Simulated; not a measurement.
# The cost of calculations on C2HAlNaO

C2HAlNaO has 6 atoms, and is taken here as neutral and with spin multiplicity 2. A run at the r²SCAN-D4/def2-SVP level (80 basis functions) took 6.3 s, on 1 thread of an Arm Neoverse V2. Every run below took under ten seconds.

Neighbour distances include: Na–Al 2.86 Å, Al–O 1.60 Å, Al–C 2.04 Å, Na–O 1.95 Å. Single points, computed with an electronic-structure code. Settings: unrestricted. Hardware for each run: 1 thread of an Arm Neoverse V2.

| Method | Basis | Energy (hartree) | Wall time | Notes |
| --- | --- | --- | --- | --- |
| r²SCAN-D4 | def2-SVP (80 functions) | −556.26949 | 6.3 s | no search from other starts |
| HF | STO-3G (34 functions) | −547.97844 | 0.70 s |  |

No ratio is drawn from the two times, since the runs differ in settings. ⟨S²⟩ of the unrestricted determinant reaches 1.10, against 0.75 for a pure spin state.

The r²SCAN-D4/def2-SVP run was launched with `dft run input.yaml --threads 1 --pin off --max-ram 2610MiB --events-out events.jsonl --progress --plain --runs-dir runs`.

Times are wall-clock times, each measured once on a host shared with other jobs, which makes it rough. The times of the program are those of a development build of December 2026. Unless noted, its times include a search for a lower state from other starts. The results hold for the settings shown, and need not be converged.
